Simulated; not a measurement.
# C16H30CoN2O4 at 8 levels of theory: results, times and hardware

C16H30CoN2O4 has 53 atoms, and is taken here as neutral and with spin multiplicity 2. A run at the RPA@PBE/def2-SVP level (489 basis functions) took 18 s, on one NVIDIA H100 GPU and 2 threads of an AMD EPYC 7R13 (Zen 3), building on an earlier run. Every run below took under a minute.

Neighbour distances include: Co–O 1.89 to 2.09 Å, Co–N 2.12 to 2.32 Å, C–O 1.27 to 1.29 Å, C–N 1.46 to 1.48 Å. Single points, computed with an electronic-structure code. Settings: unrestricted; no search from other starts; started from an earlier run. Each run used one NVIDIA H100 GPU and 2 threads of an AMD EPYC 7R13 (Zen 3).

| Method | Basis | Energy (hartree) | Correlation energy (hartree) | Wall time | Notes |
| --- | --- | --- | --- | --- | --- |
| PBE-D4 | def2-TZVP (907 functions) | −2419.99743 | – | 15 s | density fitting |
| r²SCAN-D4 | def2-TZVP (907 functions) | −2420.89575 | – | 22 s | density fitting |
| HF | def2-TZVP (907 functions) | −2413.53110 | – | 25 s | density fitting |
| B3LYP-D4 | def2-TZVP (907 functions) | −2421.60415 | – | 32 s | density fitting |
| PBE0-D4 | def2-TZVP (907 functions) | −2420.05233 | – | 31 s | density fitting |
| r²SCANh-D4 | def2-TZVP (907 functions) | −2420.81488 | – | 39 s | density fitting |
| MP2 | def2-SVP (489 functions) | −2415.87187 | −3.65121 | 18 s | 27 frozen orbitals |
| RPA@PBE | def2-SVP (489 functions) | −2417.80334 | −5.97420 | 18 s | 27 frozen orbitals |

No ratio to PBE-D4/def2-TZVP is drawn for the higher levels, because of different settings or a start from an earlier run. ⟨S²⟩ of the unrestricted determinant reaches 1.34, against 0.75 for a pure spin state.

The RPA@PBE/def2-SVP run was launched with `dft run in.yaml --threads 2 --pin off --events-out ev --progress --plain --max-ram 32768MiB --backend cuda --devices 0, --max-vram 18GiB`.

Each time is the wall time of a single run on a host shared with other jobs, which makes it rough. Other jobs may have used the GPU too. The times of the program are those of a development build of December 2026. The results hold for the settings shown, and need not be converged.
